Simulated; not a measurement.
# The cost of calculations on C4H7FSi

C4H7FSi has 13 atoms, and is taken here with a charge of −1 and with spin multiplicity 2. A run at the RPA@HF/cc-pVTZ level (282 basis functions) needed 22 s, on 4 threads of an Arm Neoverse V1. Every run below took under a minute.

Neighbour distances include: Si–C 1.89 Å, C–F 1.39 Å, C–C 1.20 to 1.44 Å, Si–H 1.49 Å. Single points, computed with an electronic-structure code. Settings: unrestricted. Hardware for each run: 4 threads of an Arm Neoverse V1.
- RPBE-D3(BJ)-ATM (STO-3G, 41 functions; no search from other starts; also forces): 2.3 s; energy −538.95850 hartree
- revPBE0-D4 (6-31G, 72 functions): 3.7 s; energy −545.53537 hartree

No cost ratio is given, since the runs differ in settings.

Another geometry was used too. Neighbour distances include: Si–C 1.86 to 2.00 Å, C–F 1.37 Å, C–C 1.17 to 1.46 Å, Si–H 1.27 to 1.61 Å. The geometry need not be a minimum. Single point, run with an electronic-structure code. Settings: cc-pVTZ (282 functions); unrestricted; density fitting. RPA@HF (10 frozen orbitals) took 22 s on 4 threads of an Arm Neoverse V1. Result: energy −545.02511 hartree, correlation energy −1.23795 hartree.

The RPA@HF/cc-pVTZ run was launched with `dft run in.yaml --threads 4 --pin off --events-out ev --progress --plain --max-ram 10444MiB`.

Times are wall-clock times, each measured once on a shared host, where other jobs can slow it. The times of the program are those of a development build of December 2026. Unless noted, its times include a search for a lower state from other starts. Results belong to these settings; their convergence is not shown here.
